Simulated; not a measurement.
# How long does PBE0 take for Na2I2?

Na2I2 has 4 atoms, and is taken here with a charge of +1 and with spin multiplicity 2. A run at the PBE0-D4/def2-TZVP level (164 basis functions) took 12 s, on 4 threads of an Arm Neoverse V1, building on an earlier run. Every run below took under a minute.

Neighbour distances: Na–I 2.92 Å, Na–Na 3.46 Å. Single points, run with an electronic-structure code. Settings: def2-TZVP (164 functions); unrestricted; no search from other starts; core potential; started from an earlier run. Hardware for each run: 4 threads of an Arm Neoverse V1.
- PBE-D4: 3.6 s; energy −919.66078 hartree
- r²SCAN-D4: 8.0 s; energy −920.09117 hartree
- PBE0-D4: 12 s; energy −919.73544 hartree

No ratio to PBE-D4 is drawn for r²SCAN-D4 or PBE0-D4, because of a start from an earlier run.

The PBE0-D4 run was launched with `dft run in.yaml --threads 4 --pin off --events-out ev --progress --plain --max-ram 3916MiB`.

Each time is the wall time of a single run on a shared host, where other jobs can slow it. The times of the program are those of a development build of December 2026. The results hold for the settings shown, and need not be converged.
